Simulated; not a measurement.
The cost of calculations on C6H4CoO8

C6H4CoO8 has 19 atoms, and is taken here with a charge of −2 and with spin multiplicity 4, which need not be its ground state. A run at the RPA@PBE/def2-TZVP level (503 basis functions) took 13 s, on one NVIDIA H100 GPU and 2 threads of an AMD EPYC 7R13 (Zen 3), building on an earlier run. Every run below took under a minute.

Neighbour distances: Co–O 1.97 to 1.98 Å, C–O 1.23 to 1.29 Å, C–C 1.54 Å, C–H 1.10 to 1.11 Å. Single points, run with an electronic-structure code. Settings: def2-TZVP (503 functions); unrestricted; no search from other starts; started from an earlier run. Hardware for each run: one NVIDIA H100 GPU and 2 threads of an AMD EPYC 7R13 (Zen 3).

Method     Energy (hartree)  Correlation energy (hartree)  Wall time  Notes
BLYP-D4    −2216.19373       –                             13 s       density fitting
PBE-D4     −2215.11695       –                             5.0 s      density fitting
r²SCAN-D4  −2215.81115       –                             17 s       density fitting
PBE0-D4    −2215.10193       –                             13 s       density fitting
ωB97M-V    −2215.92249       –                             23 s       density fitting
PBE-QIDH   −2214.77204       –                             20 s       19 frozen orbitals; density fitting
MP2        −2213.68159       −3.26549                      16 s       19 frozen orbitals
RPA@PBE    −2215.06634       −4.96558                      13 s       19 frozen orbitals

No ratio to PBE-D4 is drawn for the higher levels, because of different settings or a start from an earlier run. The highest filled level lies above zero in at least one run, where the extra charge is then held only by the finite basis.

The RPA@PBE run was launched with:
    dft run in.yaml --threads 2 --pin off --events-out ev --progress --plain --max-ram 32768MiB --backend cuda --devices 0, --max-vram 18GiB

Each time is the wall time of a single run on a host shared with other jobs, which makes it rough. Other jobs may have used the GPU too. The program was a development build of December 2026, and later builds may differ in speed. Results belong to these settings; their convergence is not shown here.
